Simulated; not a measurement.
# The cost of calculations on Cu2ZnBr3

The system is a crystal of composition Cu2ZnBr3. A run at the r²SCAN level (6 atoms, 12×12×4 k mesh) needed 51 s, on 1 thread of an Arm Neoverse V2.

Cell: 6 atoms, space group P-3m1, edges of 3.885, 3.885 and 9.765 Å, angles of 90°, 90° and 120°, 21.27 Å³ per atom. Single points with forces and stress, computed with an electronic-structure code. Settings: a 12×12×4 k mesh; no spin polarisation. Each run used 1 thread of an Arm Neoverse V2.
- PBE (plane waves to 420 eV with PAW; also bands on a path, DOS, Bader charges, populations and fields on a grid): 1.7 min; no gap, pressure 0.0 GPa, largest force 0.004 eV/Å
- r²SCAN (plane waves to 500 eV with PAW): 51 s; no gap, pressure −1.5 GPa, largest force 0.026 eV/Å

No ratio is drawn from the two times, since the runs differ in settings.

The r²SCAN run was launched with `dft run input.yaml --threads 1 --pin off --max-ram 2560MiB --backend cpu --events-out ev --progress --plain --runs-dir out`.

Times are wall-clock times, each measured once on a shared host, where other jobs can slow it. The program was a development build of December 2026, and later builds may differ in speed. Results belong to these settings; their convergence is not shown here.
